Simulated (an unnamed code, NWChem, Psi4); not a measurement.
# The cost of calculations on C2H3BF

C2H3BF (SMILES [CH]=CBF) has 7 atoms, and is taken here as neutral and with spin multiplicity 2. A run at the CCSD(T)/def2-SVP level (71 basis functions) finished in 11 s in the unnamed code, on 1 thread of an Arm Neoverse V1.

Neighbour distances include: B–F 1.33 Å, C–C 1.32 Å, B–C 1.55 Å, C–H 1.09 Å. Single points, computed with the unnamed code. Settings: unrestricted. Each run used 1 thread of an Arm Neoverse V1.

| Method | Basis | Energy (hartree) | Correlation energy (hartree) | Wall time | Notes |
| --- | --- | --- | --- | --- | --- |
| MP2 | def2-TZVPP (166 functions) | −202.28362 | −0.61579 | 5.1 s | 4 frozen orbitals |
| CCSD(T) | def2-SVP (71 functions) | −201.97106 | −0.54308 | 11 s | 4 frozen orbitals |

No ratio is drawn from the two times, since the runs differ in settings. ⟨S²⟩ of the unrestricted determinant reaches 0.97, against 0.75 for a pure spin state.

Another geometry was used too. Neighbour distances include: B–F 1.32 Å, C–C 1.30 Å, B–C 1.56 Å, C–H 1.07 to 1.09 Å. Single points, run with Psi4 1.11. Settings: aug-cc-pVDZ (119 functions); unrestricted. Hardware for each run: 1 thread of an Intel Xeon Platinum 8375C (Ice Lake).

| Method | Energy (hartree) | Dipole (D) | Notes |
| --- | --- | --- | --- |
| revPBE | −202.61148 | 0.44 | also forces |
| TPSS | −202.70753 | 0.47 |  |

The geometry is the same as just above. Single point with forces, computed with NWChem 7.3.0. Settings: def2-SVP (71 functions); unrestricted B3LYP. Result: energy −202.50804 hartree, dipole 0.50 D.

The CCSD(T)/def2-SVP run was launched with `dft run input.yaml --threads 1 --pin off --max-ram 2610MiB --events-out events.jsonl --progress --plain --runs-dir runs`.

Each time is the wall time of a single run on a host shared with other jobs, which makes it rough. The unnamed code was a development build of December 2026, and later builds may differ in speed. Unless noted, its times include a search for a lower state from other starts. Results belong to these settings; their convergence is not shown here.
